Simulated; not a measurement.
How long does CCSD(T) take for C4H9GeN?

C4H9GeN (SMILES NC=CC=[CH][GeH3]) has 15 atoms, and is taken here as neutral and with spin multiplicity 1. A run at the CCSD(T)/def2-SVP level (147 basis functions) took 96 s, on 2 threads of an Intel Xeon at 2.5 GHz (Skylake/Cascade Lake). Every run below took under five minutes.

Neighbour distances include: Ge–C 1.93 Å, C–N 1.37 Å, C–C 1.35 to 1.45 Å, Ge–H 1.55 Å. Single points, computed with an electronic-structure code. Hardware for each run: 2 threads of an Intel Xeon at 2.5 GHz (Skylake/Cascade Lake).

Method   Basis                       Energy (hartree)  Correlation energy (hartree)  Wall time  Notes
MP2      def2-TZVPP (329 functions)  −2287.68434       −1.12087                      40 s       14 frozen orbitals
CCSD(T)  def2-SVP (147 functions)    −2287.08992       −1.02574                      96 s       14 frozen orbitals

No cost ratio is given, since the runs differ in settings.

Another geometry was used too. Neighbour distances include: Ge–C 1.93 Å, C–N 1.37 Å, C–C 1.34 to 1.43 Å, Ge–H 1.50 Å. Single point, run with an electronic-structure code. Settings: def2-SVP (147 functions); no search from other starts. r²SCAN-D4 took 5.1 s on 2 threads of an Intel Xeon at 2.5 GHz (Skylake/Cascade Lake). Result: energy −2288.99926 hartree, HOMO–LUMO gap 3.66 eV.

The CCSD(T)/def2-SVP run was launched with:
    dft run input.yaml --threads 2 --pin off --max-ram 5220MiB --events-out events.jsonl --progress --plain --runs-dir runs

Times are wall-clock times, each measured once on a shared host, where other jobs can slow it. The times of the program are those of a development build of December 2026. Unless noted, its times include a search for a lower state from other starts. Results belong to these settings; their convergence is not shown here.
